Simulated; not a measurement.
CH2CuIMg: results and run times by method

CH2CuIMg has 6 atoms, and is taken here as neutral and with spin multiplicity 3, which need not be its ground state. A run at the PBE0/def2-TZVPD level (197 basis functions) took 84 s, on 1 thread of an Intel Xeon at 2.5 GHz (Skylake/Cascade Lake). Every run below took under five minutes.

Neighbour distances include: Mg–I 2.58 Å, Mg–Cu 2.80 Å, Cu–C 1.86 Å, Mg–C 2.06 Å. Single point, run with an electronic-structure code. Settings: def2-TZVPD (197 functions); unrestricted; core potential. PBE0 took 84 s on 1 thread of an Intel Xeon at 2.5 GHz (Skylake/Cascade Lake). Result: energy −2177.22129 hartree.

Another geometry was used too. Neighbour distances include: Mg–I 2.69 Å, Mg–Cu 2.97 Å, Cu–C 1.91 Å, Mg–C 2.06 Å. Single point, run with an electronic-structure code. Settings: def2-SVP (99 functions); unrestricted; no search from other starts; core potential. r²SCAN-D4 took 16 s on 1 thread of an Intel Xeon at 2.5 GHz (Skylake/Cascade Lake). Result: energy −2177.29203 hartree.

The PBE0/def2-TZVPD run was launched with:
    dft run input.yaml --threads 1 --pin off --max-ram 2610MiB --events-out events.jsonl --progress --plain --runs-dir runs

Times are wall-clock times, each measured once on a host shared with other jobs, which makes it rough. The program was a development build of December 2026, and later builds may differ in speed. Unless noted, its times include a search for a lower state from other starts. Results belong to these settings; their convergence is not shown here.
